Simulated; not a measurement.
# Mo7GaS16 at 2 levels of theory: results, times and hardware

The system is a supercell of composition Mo7GaS16. A run at the r²SCAN level (24 atoms, 4×4×2 k mesh) took 3.3 min, on 4 threads of an AMD EPYC 9R14 (Zen 4).

Starting cell: 24 atoms, edges of 6.338, 6.338 and 12.324 Å, angles of 90°, 90° and 120°, 17.86 Å³ per atom. Relaxation of the atoms, run with an electronic-structure code. Further output: populations and field gradients. Settings: plane waves to 420 eV with PAW; a 4×4×2 k mesh; spin-polarised. PBE took 19 min on 4 threads of an AMD EPYC 9R14 (Zen 4). Result: no gap.

Cell: 24 atoms, edges of 6.338, 6.338 and 12.324 Å, angles of 90°, 90° and 120°, 17.86 Å³ per atom. Its atoms' positions may differ from those above. Single point with forces, stress, populations, fields on a grid and field gradients, run with an electronic-structure code. Settings: plane waves to 500 eV with PAW; a 4×4×2 k mesh; spin-polarised. r²SCAN took 3.3 min on 4 threads of an AMD EPYC 9R14 (Zen 4). Result: no gap, pressure 3.5 GPa, largest force 0.304 eV/Å.

The r²SCAN run was launched with `dft run input.yaml --threads 4 --pin off --max-ram 8192MiB --backend cpu --events-out ev --progress --plain --runs-dir out`.

Times are wall-clock times, each measured once on a host shared with other jobs, which makes it rough. The program was a development build of December 2026, and later builds may differ in speed. With spin, its times can include a search for a lower state. Some runs may not have reached the lowest state. The results hold for the settings shown, and need not be converged.
